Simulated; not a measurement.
# How long does CCSD(T) take for C2H7OPSi?

C2H7OPSi (SMILES C=CO[SiH2]P) has 12 atoms, and is taken here as neutral and with spin multiplicity 1. A run at the CCSD(T)/def2-SVP level (113 basis functions) needed 15 s, on 2 threads of an Intel Xeon at 2.7 GHz. Every run below took under a minute.

Neighbour distances include: Si–P 2.28 Å, Si–O 1.68 Å, C–O 1.36 Å, C–C 1.34 Å. Single points, run with an electronic-structure code. Each run used 2 threads of an Intel Xeon at 2.7 GHz.

| Method | Basis | Energy (hartree) | Correlation energy (hartree) | Wall time | Notes |
| --- | --- | --- | --- | --- | --- |
| MP2 | def2-TZVPP (275 functions) | −785.28218 | −0.83866 | 13 s | 13 frozen orbitals |
| CCSD(T) | def2-SVP (113 functions) | −784.79139 | −0.75390 | 15 s | 13 frozen orbitals |

No cost ratio is given, since the runs differ in settings.

Another geometry was used too. Neighbour distances include: Si–P 2.25 Å, Si–O 1.63 Å, C–O 1.35 Å, C–C 1.32 Å. Single point, run with an electronic-structure code. Settings: def2-SVP (113 functions); no search from other starts. r²SCAN-D4 took 2.7 s on 2 threads of an Intel Xeon at 2.7 GHz. Result: energy −786.03524 hartree.

The CCSD(T)/def2-SVP run was launched with `dft run input.yaml --threads 2 --pin off --max-ram 4350MiB --events-out events.jsonl --progress --plain --runs-dir runs`.

Times are wall-clock times, each measured once on a shared host, where other jobs can slow it. The times of the program are those of a development build of December 2026. Unless noted, its times include a search for a lower state from other starts. The results hold for the settings shown, and need not be converged.
